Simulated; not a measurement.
# Timings for LiGeSiH3ClF: HF and r²SCAN

LiGeSiH3ClF has 8 atoms, and is taken here as neutral and with spin multiplicity 1. A run at the r²SCAN-D4/def2-SVP level (106 basis functions) needed 3.6 s, on 2 threads of an Arm Neoverse V2. Every run below took under ten seconds.

Neighbour distances include: Ge–Cl 2.16 Å, Ge–Si 2.40 Å, Li–Ge 2.90 Å, Si–F 1.69 Å. Single points, computed with an electronic-structure code. Hardware for each run: 2 threads of an Arm Neoverse V2.
- r²SCAN-D4 (def2-SVP, 106 functions; no search from other starts): 3.6 s; energy −2935.19204 hartree
- HF (STO-3G, 49 functions): 0.22 s; energy −2899.10459 hartree

No cost ratio is given, since the runs differ in settings.

The r²SCAN-D4/def2-SVP run was launched with `dft run input.yaml --threads 2 --pin off --max-ram 4350MiB --events-out events.jsonl --progress --plain --runs-dir runs`.

Each time is the wall time of a single run on a shared host, where other jobs can slow it. The program was a development build of December 2026, and later builds may differ in speed. Unless noted, its times include a search for a lower state from other starts. The results hold for the settings shown, and need not be converged.
